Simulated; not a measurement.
CH2Cl at 6 levels of theory: results, times and hardware

CH2Cl has 4 atoms, and is taken here with a charge of −1 and with spin multiplicity 1. A run at the CCSD(T)/def2-TZVPPD level (122 basis functions) needed 12 s, on 2 threads of an Intel Xeon at 2.5 GHz. Every run below took under a minute.

Neighbour distances: C–Cl 1.68 Å, C–H 1.12 Å. No bond of normal length joins CHCl and H, which come within 2.04 Å. Single points, run with an electronic-structure code. Settings: def2-TZVPPD (122 functions). Each run used 2 threads of an Intel Xeon at 2.5 GHz.

Method     Energy (hartree)  Correlation energy (hartree)  HOMO–LUMO gap (eV)  Wall time  Notes
PBE-D4     −499.12470        –                             –                   1.9 s
r²SCAN-D4  −499.29819        –                             –                   3.1 s
B3LYP-D4   −499.37900        –                             –                   2.4 s
PBE0-D4    −499.14680        –                             2.79                1.8 s
ωB97M-V    −499.29270        –                             –                   6.0 s
CCSD(T)    −498.77657        −0.46022                      –                   12 s       6 frozen orbitals

With matching settings and hardware, r²SCAN-D4 took about 1.7 times as long as PBE-D4, ωB97M-V about 3.2 times and CCSD(T) about 6.4 times. The highest filled level lies above zero in at least one run, where the extra charge is then held only by the finite basis. The T1 diagnostic reaches 0.072, so coupled cluster is less dependable here than usual.

The CCSD(T) run was launched with:
    dft run in.yaml --threads 2 --pin off --events-out ev --progress --plain --max-ram 4352MiB

Times are wall-clock times, each measured once on a shared host, where other jobs can slow it. The times of the program are those of a development build of December 2026. Unless noted, its times include a search for a lower state from other starts. Results belong to these settings; their convergence is not shown here.
